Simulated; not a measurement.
# What PBE and PBE0 cost for La2Br6

La2Br6 has 8 atoms, and is taken here with a charge of +1 and with spin multiplicity 2. A run at the PBE0-D4/def2-SVP level (256 basis functions) finished in 1.8 min, on 4 threads of an Arm Neoverse V2.

Neighbour distances: La–La 3.97 Å, La–Br 2.76 to 3.31 Å. Single points, run with an electronic-structure code. Settings: def2-SVP (256 functions); unrestricted; no search from other starts; core potential. Each one ran with 4 threads of an Arm Neoverse V2.
- PBE-D4 (started from an earlier run): 67 s; energy −15504.22612 hartree
- r²SCAN-D4 (started from an earlier run): 2.9 min; energy −15506.49223 hartree
- PBE0-D4: 1.8 min; energy −15504.70633 hartree

No ratio to PBE-D4 is drawn for r²SCAN-D4 or PBE0-D4, because of different settings or a start from an earlier run.

The PBE0-D4 run was launched with `dft run in.yaml --threads 4 --pin off --events-out ev --progress --plain --max-ram 6963MiB`.

Times are wall-clock times, each measured once on a host shared with other jobs, which makes it rough. The program was a development build of December 2026, and later builds may differ in speed. Results belong to these settings; their convergence is not shown here.
